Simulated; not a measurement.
The cost of calculations on C14H15IO4S

C14H15IO4S has 35 atoms, and is taken here with a charge of +1 and with spin multiplicity 2. A run at the PBE-QIDH/def2-TZVP level (735 basis functions) took 37 s, on one NVIDIA H100 GPU and 2 threads of an AMD EPYC 7R13 (Zen 3), building on an earlier run. Every run below took under a minute.

Neighbour distances include: C–I 2.12 to 2.18 Å, S–O 1.50 to 1.52 Å, C–S 1.81 Å, C–O 1.34 to 1.43 Å. No bond of normal length joins C13H12IO and CH3O3S, which come within 1.96 Å. Single points, run with an electronic-structure code. Settings: def2-TZVP (735 functions); unrestricted; no search from other starts; density fitting; core potential. Each run used one NVIDIA H100 GPU and 2 threads of an AMD EPYC 7R13 (Zen 3).

Method    Energy (hartree)  Wall time  Notes
PBE-D4    −1538.14671       15 s       started from an earlier run
PBE0-D4   −1538.19798       19 s
PBE-QIDH  −1537.74233       37 s       27 frozen orbitals; started from an earlier run

No ratio to PBE-D4 is drawn for PBE0-D4 or PBE-QIDH, because of different settings or a start from an earlier run.

The PBE-QIDH run was launched with:
    dft run in.yaml --threads 2 --pin off --events-out ev --progress --plain --max-ram 32768MiB --backend cuda --devices 0, --max-vram 18GiB

Each time is the wall time of a single run on a host shared with other jobs, which makes it rough. Other jobs may have used the GPU too. The program was a development build of December 2026, and later builds may differ in speed. Results belong to these settings; their convergence is not shown here.
